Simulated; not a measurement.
# The cost of calculations on C3H4Mg

C3H4Mg has 8 atoms, and is taken here as neutral and with spin multiplicity 1. A run at the CCSD(T)/def2-TZVPP level (181 basis functions) finished in 32 s, on 4 threads of an Arm Neoverse V1, building on an earlier run. Every run below took under a minute.

Neighbour distances: Mg–C 2.03 to 2.08 Å, C–C 1.23 Å, C–H 1.07 to 1.10 Å. Single points, computed with an electronic-structure code. Settings: no search from other starts. Hardware for each run: 4 threads of an Arm Neoverse V1.

| Method | Basis | Energy (hartree) | Correlation energy (hartree) | HOMO–LUMO gap (eV) | Wall time | Notes |
| --- | --- | --- | --- | --- | --- | --- |
| BLYP-D4 | def2-TZVP (149 functions) | −316.74426 | – | 4.76 | 0.95 s | started from an earlier run |
| PBE-D4 | def2-TZVP (149 functions) | −316.49305 | – | 4.87 | 0.85 s | started from an earlier run |
| B97M-V | def2-TZVP (149 functions) | −316.73633 | – | 5.12 | 3.6 s | started from an earlier run |
| r²SCAN-D4 | def2-TZVP (149 functions) | −316.67550 | – | 5.53 | 1.8 s | started from an earlier run |
| HF | STO-3G (28 functions) | −311.59203 | – | 17.37 | 0.10 s |  |
| PBE0-D4 | def2-TZVP (149 functions) | −316.52216 | – | 6.72 | 1.1 s | started from an earlier run |
| ωB97M-V | def2-TZVP (149 functions) | −316.71045 | – | 10.04 | 3.6 s | started from an earlier run |
| ωB97X-V | def2-TZVP (149 functions) | −316.70446 | – | 10.63 | 3.3 s | started from an earlier run |
| MP2 | def2-TZVP (149 functions) | −316.19322 | −0.67301 | – | 0.75 s | 4 frozen orbitals; started from an earlier run |
| RPA@PBE | def2-TZVP (149 functions) | −316.56991 | −1.08071 | – | 1.6 s | 4 frozen orbitals; started from an earlier run |
| CCSD(T) | def2-TZVPP (181 functions) | −316.26287 | −0.74121 | – | 32 s | 4 frozen orbitals; started from an earlier run |

No ratio to PBE-D4/def2-TZVP is drawn for the higher levels, because of different settings or a start from an earlier run.

The CCSD(T)/def2-TZVPP run was launched with `dft run in.yaml --threads 4 --pin off --events-out ev --progress --plain --max-ram 3916MiB`.

Times are wall-clock times, each measured once on a host shared with other jobs, which makes it rough. The program was a development build of December 2026, and later builds may differ in speed. The results hold for the settings shown, and need not be converged.
